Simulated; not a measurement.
# Timings for CH5NOSSi: PBE, CCSD(T) and more

CH5NOSSi (SMILES NC(=S)[SiH2]O) has 10 atoms, and is taken here as neutral and with spin multiplicity 1. A run at the CCSD(T)/def2-TZVPP level (247 basis functions) finished in 55 s, on 4 threads of an Intel Xeon Platinum 8581C (Emerald Rapids).

Neighbour distances include: C–S 1.64 Å, Si–O 1.66 Å, Si–C 1.88 Å, C–N 1.33 Å. Single points, run with an electronic-structure code. Hardware for each run: 4 threads of an Intel Xeon Platinum 8581C (Emerald Rapids).

| Method | Basis | Energy (hartree) | Correlation energy (hartree) | HOMO–LUMO gap (eV) | Dipole (D) | Wall time | Notes |
| --- | --- | --- | --- | --- | --- | --- | --- |
| PBE-D4 | def2-TZVPP (247 functions) | −858.41537 | – | 2.85 | 4.06 | 1.4 s | also forces |
| r²SCAN-D4 | def2-TZVPP (247 functions) | −858.78285 | – | 3.16 | 4.25 | 2.3 s | also forces |
| PBE0-D4 | def2-TZVPP (247 functions) | −858.47689 | – | 4.87 | – | 1.8 s |  |
| ωB97M-V | def2-TZVPP (247 functions) | −858.81954 | – | 9.13 | 4.27 | 5.5 s | also forces |
| ωB97X-V | def2-TZVPP (247 functions) | −858.75776 | – | 9.33 | – | 3.9 s |  |
| B2PLYP | def2-TZVPP (247 functions) | −858.55093 | – | – | – | 3.3 s | 13 frozen orbitals |
| MP2 | def2-QZVPP (461 functions) | −857.70219 | −0.97157 | – | – | 13 s | 13 frozen orbitals |
| CCSD(T) | def2-TZVPP (247 functions) | −857.68232 | −0.98021 | – | – | 55 s | 13 frozen orbitals |

With matching settings and hardware, r²SCAN-D4/def2-TZVPP took about 1.6 times as long as PBE-D4/def2-TZVPP, and ωB97M-V/def2-TZVPP about 3.8 times. No ratio to PBE-D4/def2-TZVPP is drawn for the other higher levels, since the runs differ in settings.

The CCSD(T)/def2-TZVPP run was launched with `dft run in.yaml --threads 4 --pin off --events-out ev --progress --plain --max-ram 10444MiB`.

Times are wall-clock times, each measured once on a host shared with other jobs, which makes it rough. The times of the program are those of a development build of December 2026. Unless noted, its times include a search for a lower state from other starts. Results belong to these settings; their convergence is not shown here.
